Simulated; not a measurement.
# What HF and r²SCAN cost for C3H6OZn

C3H6OZn has 11 atoms, and is taken here as neutral and with spin multiplicity 1. A run at the r²SCAN-D4/def2-SVP level (117 basis functions) needed 3.3 s, on 2 threads of an Arm Neoverse V1. Every run below took under ten seconds.

Neighbour distances: Zn–C 2.27 Å, C–O 1.23 Å, C–C 1.52 to 1.53 Å, C–H 1.09 to 1.11 Å. Single points, run with an electronic-structure code. Hardware for each run: 2 threads of an Arm Neoverse V1.
- r²SCAN-D4 (def2-SVP, 117 functions; no search from other starts): 3.3 s; energy −1971.97956 hartree
- HF (STO-3G, 44 functions): 2.1 s; energy −1946.67642 hartree

No ratio is drawn from the two times, since the runs differ in settings.

The r²SCAN-D4/def2-SVP run was launched with `dft run input.yaml --threads 2 --pin off --max-ram 4350MiB --events-out events.jsonl --progress --plain --runs-dir runs`.

Each time is the wall time of a single run on a host shared with other jobs, which makes it rough. The times of the program are those of a development build of December 2026. Unless noted, its times include a search for a lower state from other starts. Results belong to these settings; their convergence is not shown here.
